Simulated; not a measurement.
# C4H7B2N: results and run times by method

C4H7B2N (SMILES BB1C=CC=C1N) has 14 atoms, and is taken here as neutral and with spin multiplicity 1. A run at the r²SCAN-D4/def2-SVP level (133 basis functions) took 5.7 s, on 2 threads of an AMD EPYC (Zen 3). Every run below took under ten seconds.

Neighbour distances include: C–N 1.37 Å, C–C 1.35 to 1.46 Å, B–C 1.56 to 1.63 Å, B–B 1.61 Å. Single points, computed with an electronic-structure code. Hardware for each run: 2 threads of an AMD EPYC (Zen 3).

| Method | Basis | Energy (hartree) | HOMO–LUMO gap (eV) | Wall time | Notes |
| --- | --- | --- | --- | --- | --- |
| r²SCAN-D4 | def2-SVP (133 functions) | −260.64298 | 1.39 | 5.7 s | no search from other starts |
| HF | STO-3G (42 functions) | −256.06999 | – | 0.76 s |  |

No ratio is drawn from the two times, since the runs differ in settings.

The r²SCAN-D4/def2-SVP run was launched with `dft run input.yaml --threads 2 --pin off --max-ram 5220MiB --events-out events.jsonl --progress --plain --runs-dir runs`.

Each time is the wall time of a single run on a shared host, where other jobs can slow it. The times of the program are those of a development build of December 2026. Unless noted, its times include a search for a lower state from other starts. Results belong to these settings; their convergence is not shown here.
